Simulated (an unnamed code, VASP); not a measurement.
# How long does G₀W₀@PBE take for CdPbS2?

The system is a crystal of composition CdPbS2. A run at the G₀W₀@PBE level (4 atoms, 4×4×4 k mesh) took 38 s in the unnamed code, on one NVIDIA H100 GPU and 2 threads of an AMD EPYC 7R13 (Zen 3).

Cell: 4 atoms, space group R-3m, edges of 7.029 Å, angles of 33.7°, 23.85 Å³ per atom. Single points, run with the unnamed code. Settings: no spin polarisation.

| Method | Basis | k mesh | Gap (eV) | Pressure (GPa) | Largest force (eV/Å) | Wall time | Hardware | Notes |
| --- | --- | --- | --- | --- | --- | --- | --- | --- |
| PBE | PAW, 420 eV | 4×4×4 | 0.97 | −0.2 | 0.029 | 1.5 s | 4 threads, Arm Neoverse N1 | also forces, stress, populations and fields on a grid |
| r²SCAN | PAW, 500 eV | 5×5×5 | 1.68 | −1.5 | 0.029 | 15 s | 2 threads, Intel Xeon Platinum 8488C (Sapphire Rapids) | also forces, stress and bands on a path |
| HSE06 | PAW, 420 eV | 6×6×6 | 1.60 | −1.6 | 0.019 | 2.8 min | 1 × NVIDIA H100 + 2 threads, AMD EPYC 7R13 (Zen 3) | also forces, stress and bands on a path |
| PBE0 | PAW, 420 eV | 6×6×6 | 2.22 | −1.6 | 0.008 | 2.9 min | 1 × NVIDIA H100 + 2 threads, AMD EPYC 7R13 (Zen 3) | also forces, stress and bands on a path |
| G₀W₀@HSE06 | PAW, 420 eV | 4×4×4 | 1.71 | – | – | 33 s | 1 × NVIDIA H100 + 2 threads, AMD EPYC 7R13 (Zen 3) | 284 empty bands; screening to 120 eV; contour deformation |
| G₀W₀@PBE | PAW, 420 eV | 4×4×4 | 1.50 | – | – | 38 s | 1 × NVIDIA H100 + 2 threads, AMD EPYC 7R13 (Zen 3) | 706 empty bands; screening to 220 eV; contour deformation |
| G₀W₀@PBEsol | PAW, 420 eV | 4×4×4 | 1.52 | – | – | 47 s | 1 × NVIDIA H100 + 2 threads, AMD EPYC 7R13 (Zen 3) | 706 empty bands; screening to 220 eV; contour deformation |

No ratio to PBE is drawn for the higher levels, since the runs differ in hardware and settings. The 1.71 eV of G₀W₀@HSE06 is a quasiparticle gap; its starting point has 1.59 eV.

The starting cell is the same as above. Relaxations of cell and atoms, run with the unnamed code. Settings: a 6×6×6 k mesh; no spin polarisation.

| Method | Basis | Relaxed volume (Å³/atom) | Gap (eV) | Wall time | Hardware | Notes |
| --- | --- | --- | --- | --- | --- | --- |
| PBE | PAW, 420 eV | 23.77 | 0.97 | 8.7 s | 2 threads, Intel Xeon Platinum 8259CL (Cascade Lake) |  |
| r²SCAN | PAW, 500 eV | 23.31 | 1.23 | 33 s | 2 threads, Arm Neoverse V2 |  |
| PBE0 | PAW, 420 eV | 23.26 | 2.17 | 3.0 min | 1 × NVIDIA H100 + 2 threads, AMD EPYC 7R13 (Zen 3) | also fields on a grid |

No ratio to PBE is drawn for r²SCAN or PBE0, since the runs differ in hardware and settings. The cell relaxes to 23.26 Å³ per atom with PBE0, against 23.77 with PBE.

The cell is the same as at the start above. Single points with forces and stress, computed with VASP 6.6.1. Settings: no spin polarisation.

| Method | Basis | k mesh | Gap (eV) | Pressure (GPa) | Largest force (eV/Å) | Hardware |
| --- | --- | --- | --- | --- | --- | --- |
| PBE | PAW (Cd, Pb_d, S), 520 eV | 8×8×8 | 0.96 | −0.1 | 0.031 | 1 MPI rank, Intel Xeon Platinum 8488C (Sapphire Rapids) |
| r²SCAN | PAW (Cd, Pb_d, S), 520 eV | 6×6×6 | 1.25 | −1.4 | 0.010 | 1 MPI rank, Intel Xeon 6975P-C (Granite Rapids) |
| HSE06 | PAW (Cd, Pb_d, S), 400 eV | 4×4×4 | 1.58 | −1.8 | 0.024 | 1 MPI rank, Intel Xeon |

Each step of the HSE06 (VASP) run was launched with `mpirun -np 1 vasp_std > vasp.out`.

Times are wall-clock times, each measured once on a host shared with other jobs, which makes it rough. Other jobs may have used the GPU too. The unnamed code was a development build of December 2026, and later builds may differ in speed. Gaps are read on the k mesh, which can miss the band edges. Results belong to these settings; their convergence is not shown here.
